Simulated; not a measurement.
# How long does r²SCAN take for SiSO?

The system is a periodic cell of composition SiSO. A relaxation of cell and atoms at the r²SCAN level (12 atoms, 4×4×4 k mesh) took 7.6 min, on 2 threads of an Arm Neoverse V1.

Starting cell: 12 atoms, space group P1, edges of 5.252, 5.252 and 8.014 Å, angles of 90°, 18.42 Å³ per atom. Relaxation of cell and atoms, run with an electronic-structure code. Settings: plane waves to 500 eV with PAW; a 4×4×4 k mesh; no spin polarisation. r²SCAN took 7.6 min on 2 threads of an Arm Neoverse V1. Result: relaxed volume 18.23 Å³/atom, gap 4.48 eV.

Starting cell: 12 atoms, space group P1, edges of 5.157, 5.157 and 7.937 Å, angles of 90°, 17.59 Å³ per atom. Relaxation of cell and atoms, computed with an electronic-structure code. Settings: plane waves to 420 eV with PAW; a 6×6×4 k mesh; no spin polarisation. LDA took 5.3 min on 2 threads of a virtual AMD Turin (Zen 5). Result: relaxed volume 17.31 Å³/atom, gap 3.67 eV.

The r²SCAN run was launched with `dft run input.yaml --threads 2 --pin off --max-ram 5120MiB --backend cpu --events-out ev --progress --plain --runs-dir out`.

Times are wall-clock times, each measured once on a host shared with other jobs, which makes it rough. The times of the program are those of a development build of December 2026. Gaps are read on the k mesh, which can miss the band edges. The results hold for the settings shown, and need not be converged.
